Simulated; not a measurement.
# CH5GeN: results and run times by method

CH5GeN has 8 atoms, and is taken here as neutral and with spin multiplicity 1. A run at the CCSD(T)/def2-TZVPP level (180 basis functions) needed 56 s, on 2 threads of an Arm Neoverse V2. Every run below took under a minute.

Neighbour distances include: Ge–N 2.10 Å, C–N 1.14 Å, Ge–H 1.59 Å, C–H 1.07 Å. No bond of normal length joins CH3GeN and H2, which come within 2.81 Å. Single points, run with an electronic-structure code. Settings: def2-TZVPP (180 functions). Hardware for each run: 2 threads of an Arm Neoverse V2.

| Method | Energy (hartree) | Correlation energy (hartree) | HOMO–LUMO gap (eV) | Wall time | Notes |
| --- | --- | --- | --- | --- | --- |
| PBE-D4 | −2172.37078 | – | – | 1.5 s |  |
| r²SCAN-D4 | −2172.73582 | – | – | 3.1 s |  |
| B3LYP-D4 | −2172.87101 | – | – | 2.5 s |  |
| PBE0-D4 | −2172.42240 | – | 4.72 | 2.3 s |  |
| ωB97M-V | −2172.63965 | – | – | 7.0 s |  |
| CCSD(T) | −2171.21339 | −0.68206 | – | 56 s | 11 frozen orbitals |

On like hardware and at like settings, r²SCAN-D4 took about 2.0 times as long as PBE-D4, ωB97M-V about 4.7 times and CCSD(T) about 37 times.

The CCSD(T) run was launched with `dft run in.yaml --threads 2 --pin off --events-out ev --progress --plain --max-ram 4352MiB`.

Each time is the wall time of a single run on a host shared with other jobs, which makes it rough. The program was a development build of December 2026, and later builds may differ in speed. Unless noted, its times include a search for a lower state from other starts. The results hold for the settings shown, and need not be converged.
